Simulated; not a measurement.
The cost of calculations on GeSiNH6F

GeSiNH6F (SMILES N[SiH2][GeH2][F]) has 10 atoms, and is taken here as neutral and with spin multiplicity 1. A run at the CCSD(T)/def2-SVP level (108 basis functions) needed 26 s, on 2 threads of an AMD EPYC (Zen 3). Every run below took under a minute.

Neighbour distances include: Ge–Si 2.41 Å, Ge–F 1.77 Å, Si–N 1.74 Å, Ge–H 1.55 Å. Single points, computed with an electronic-structure code. Each run used 2 threads of an AMD EPYC (Zen 3).

Method   Basis                       Energy (hartree)  Correlation energy (hartree)  Wall time  Notes
MP2      def2-TZVPP (236 functions)  −2522.67505       −0.84932                      20 s       16 frozen orbitals
CCSD(T)  def2-SVP (108 functions)    −2521.99567       −0.74080                      26 s       16 frozen orbitals

No cost ratio is given, since the runs differ in settings.

Another geometry was used too. Neighbour distances include: Ge–Si 2.35 Å, Ge–F 1.79 Å, Si–N 1.71 Å, Ge–H 1.52 Å. Single point, computed with an electronic-structure code. Settings: def2-SVP (108 functions); no search from other starts. r²SCAN-D4 took 2.4 s on 2 threads of an Arm Neoverse V2. Result: energy −2524.16262 hartree, HOMO–LUMO gap 5.19 eV.

The CCSD(T)/def2-SVP run was launched with:
    dft run input.yaml --threads 2 --pin off --max-ram 5220MiB --events-out events.jsonl --progress --plain --runs-dir runs

Each time is the wall time of a single run on a host shared with other jobs, which makes it rough. The program was a development build of December 2026, and later builds may differ in speed. Unless noted, its times include a search for a lower state from other starts. The results hold for the settings shown, and need not be converged.
